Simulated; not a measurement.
# The cost of calculations on SiHOCl3

SiHOCl3 has 6 atoms, and is taken here with a charge of −1 and with spin multiplicity 2. A run at the PBE0-D4/def2-TZVPD level (230 basis functions) took 19 s, on 2 threads of an Arm Neoverse V2, building on an earlier run.

Neighbour distances: Si–Cl 2.03 to 2.05 Å, Si–O 1.64 Å, O–H 0.97 Å. Single points, computed with an electronic-structure code. Settings: def2-TZVPD (230 functions); unrestricted; no search from other starts; started from an earlier run. Each run used 2 threads of an Arm Neoverse V2.
- PBE-D4: 9.5 s; energy −1745.43535 hartree
- r²SCAN-D4: 27 s; energy −1746.06210 hartree
- PBE0-D4: 19 s; energy −1745.56405 hartree

No ratio to PBE-D4 is drawn for r²SCAN-D4 or PBE0-D4, because of a start from an earlier run. The highest filled level lies above zero in at least one run, where the extra charge is then held only by the finite basis.

The PBE0-D4 run was launched with `dft run in.yaml --threads 2 --pin off --events-out ev --progress --plain --max-ram 4352MiB`.

Each time is the wall time of a single run on a shared host, where other jobs can slow it. The program was a development build of December 2026, and later builds may differ in speed. The results hold for the settings shown, and need not be converged.
